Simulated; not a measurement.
# How long does PBE0 take for SiNH2Cl3?

SiNH2Cl3 has 7 atoms, and is taken here with a charge of −1 and with spin multiplicity 2. A run at the PBE0/def2-TZVPD level (236 basis functions) needed 13 s, on 2 threads of an Arm Neoverse V1.

Neighbour distances: Si–Cl 2.05 to 2.06 Å, Si–N 1.69 Å, N–H 1.01 Å. Single point, computed with an electronic-structure code. Settings: def2-TZVPD (236 functions); unrestricted; no search from other starts. PBE0 took 13 s on 2 threads of an Arm Neoverse V1. Result: energy −1725.67003 hartree.

Another geometry was used too. Neighbour distances: Si–Cl 2.03 to 2.04 Å, Si–N 1.68 Å, N–H 1.01 Å. Single point with forces, computed with an electronic-structure code. Settings: aug-cc-pVTZ (292 functions); unrestricted. wPBEh took 35 s on 4 threads of an Arm Neoverse V2. Result: energy −1725.77712 hartree.

The PBE0/def2-TZVPD run was launched with `dft run input.yaml --threads 2 --pin off --max-ram 5220MiB --events-out events.jsonl --progress --plain --runs-dir runs`.

Times are wall-clock times, each measured once on a shared host, where other jobs can slow it. The program was a development build of December 2026, and later builds may differ in speed. Unless noted, its times include a search for a lower state from other starts. Results belong to these settings; their convergence is not shown here.
